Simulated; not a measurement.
# CH3BMgSi: results and run times by method

CH3BMgSi has 7 atoms, and is taken here as neutral and with spin multiplicity 1. A run at the r²SCAN-D4/def2-SVP level (79 basis functions) finished in 4.2 s, on 1 thread of an Intel Xeon at 2.5 GHz (Skylake/Cascade Lake). Every run below took under ten seconds.

Neighbour distances include: Mg–Si 2.65 Å, Si–C 1.76 Å, B–C 1.36 Å, Mg–H 1.64 Å. Single points, run with an electronic-structure code. Hardware for each run: 1 thread of an Intel Xeon at 2.5 GHz (Skylake/Cascade Lake).
- r²SCAN-D4 (def2-SVP, 79 functions; no search from other starts): 4.2 s; energy −553.85506 hartree
- HF (STO-3G, 31 functions): 0.67 s; energy −545.99671 hartree

No ratio is drawn from the two times, since the runs differ in settings.

The r²SCAN-D4/def2-SVP run was launched with `dft run input.yaml --threads 1 --pin off --max-ram 2610MiB --events-out events.jsonl --progress --plain --runs-dir runs`.

Each time is the wall time of a single run on a host shared with other jobs, which makes it rough. The times of the program are those of a development build of December 2026. Unless noted, its times include a search for a lower state from other starts. The results hold for the settings shown, and need not be converged.
